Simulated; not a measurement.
# Timings for MgSi: PBE and r²SCAN

The system is a crystal of composition MgSi. A relaxation of cell and atoms at the r²SCAN level (12 atoms, 8×10×4 k mesh) took 9.2 min, on 1 thread of a virtual AMD Turin (Zen 5). Every run below took under ten minutes.

Starting cell: 12 atoms, space group P2_1/m, edges of 5.187, 3.614 and 12.376 Å, angles of 90°, 97.4° and 90°, 19.17 Å³ per atom. Relaxations of cell and atoms, run with an electronic-structure code. Settings: an 8×10×4 k mesh; no spin polarisation.

| Method | Basis | Relaxed volume (Å³/atom) | Gap (eV) | Wall time | Hardware | Notes |
| --- | --- | --- | --- | --- | --- | --- |
| PBE | PAW, 420 eV | 19.14 | none | 1.7 min | 4 threads, Intel Xeon 6975P-C (Granite Rapids) |  |
| r²SCAN | PAW, 500 eV | 18.90 | none | 9.2 min | 1 thread, virtual AMD Turin (Zen 5) | also fields on a grid |

No ratio is drawn from the two times, since the runs differ in hardware and settings.

The r²SCAN run was launched with `dft run input.yaml --threads 1 --pin off --max-ram 3072MiB --backend cpu --events-out ev --progress --plain --runs-dir out`.

Times are wall-clock times, each measured once on a shared host, where other jobs can slow it. The program was a development build of December 2026, and later builds may differ in speed. The results hold for the settings shown, and need not be converged.
